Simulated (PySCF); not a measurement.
# B2PNH6: results and run times by method

B2PNH6 (SMILES BPBN) has 10 atoms, and is taken here as neutral and with spin multiplicity 1. An NMR calculation at the B3LYP/pcSseg-2 level (235 basis functions) took 20 s in PySCF, on 1 thread of an Arm Neoverse V1. Every run below took under a minute.

Neighbour distances include: B–P 1.82 to 1.90 Å, B–N 1.39 Å, P–H 1.41 Å, N–H 1.01 Å. NMR calculations, run with PySCF 2.14.0 (with in-house routines). Settings: pcSseg-2 (235 functions); density fitting.
- BLYP: 28 s on 1 thread of an Arm Neoverse V1; mean H shielding 25.86 ppm, HOMO–LUMO gap 3.51 eV
- PBE: 28 s on 1 thread of an Arm Neoverse V1; mean H shielding 25.48 ppm, HOMO–LUMO gap 3.52 eV
- B3LYP: 20 s on 1 thread of an Arm Neoverse V1; mean H shielding 25.91 ppm, HOMO–LUMO gap 4.97 eV
- PBE0: 27 s on 1 thread of an Arm Neoverse N1; mean H shielding 25.62 ppm, HOMO–LUMO gap 5.36 eV

On like hardware and at like settings, B3LYP took about 0.70 times as long as PBE. A ratio under one can come from fewer iterations or a quieter host. No ratio to PBE is drawn for PBE0, since the runs differ in hardware.

Times are wall-clock times, each measured once on a host shared with other jobs, which makes it rough. The results hold for the settings shown, and need not be converged.
